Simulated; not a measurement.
Timings for RuOF: PBE, CCSDT(Q) and more

RuOF has 3 atoms, and is taken here as neutral and with spin multiplicity 6, which need not be its ground state. A run at the CCSDT(Q)/def2-SVP level (59 basis functions) finished in 83 s, on one NVIDIA H100 GPU and 2 threads of an AMD EPYC 7R13 (Zen 3). Every run below took under five minutes.

Neighbour distances: Ru–F 1.86 Å, Ru–O 1.66 Å. Single points, run with an electronic-structure code. Settings: def2-SVP (59 functions); unrestricted; core potential.

Method    Energy (hartree)  Correlation energy (hartree)  Wall time  Hardware                                            Notes
PBE       −269.59512        –                             1.4 s      1 thread, AMD EPYC 7R13 (Zen 3)
r²SCAN    −269.70551        –                             2.9 s      1 thread, AMD EPYC 7R13 (Zen 3)
HF        −268.20413        –                             2.3 s      1 thread, AMD EPYC 7R13 (Zen 3)
B3LYP     −269.75319        –                             1.9 s      1 thread, AMD EPYC 7R13 (Zen 3)
PBE0      −269.53812        –                             1.9 s      1 thread, AMD EPYC 7R13 (Zen 3)
ωB97M-V   −269.57717        –                             8.5 s      1 thread, AMD EPYC 7R13 (Zen 3)
B2PLYP    −269.38410        –                             2.6 s      1 thread, AMD EPYC 7R13 (Zen 3)                     6 frozen orbitals
RPA@PBE   −268.96041        −0.83401                      2.2 s      1 thread, AMD EPYC 7R13 (Zen 3)                     6 frozen orbitals
CCSD(T)   −268.76452        −0.56040                      27 s       1 thread, AMD EPYC 7R13 (Zen 3)                     6 frozen orbitals
CCSDT(Q)  −268.76981        −0.56567                      83 s       1 × NVIDIA H100 + 2 threads, AMD EPYC 7R13 (Zen 3)  6 frozen orbitals

No ratio to PBE is drawn for the higher levels, because of different hardware or searches for a lower state. CCSDT(Q) lies 5.29 millihartree below CCSD(T). The T1 diagnostic reaches 0.061, so coupled cluster is less dependable here than usual.

The CCSDT(Q) run was launched with:
    dft run in.yaml --threads 2 --pin off --events-out ev --progress --plain --max-ram 24576MiB --backend cuda --devices 0, --max-vram 18GiB

Times are wall-clock times, each measured once on a host shared with other jobs, which makes it rough. Other jobs may have used the GPU too. The program was a development build of December 2026, and later builds may differ in speed. Unless noted, its times include a search for a lower state from other starts. Results belong to these settings; their convergence is not shown here.
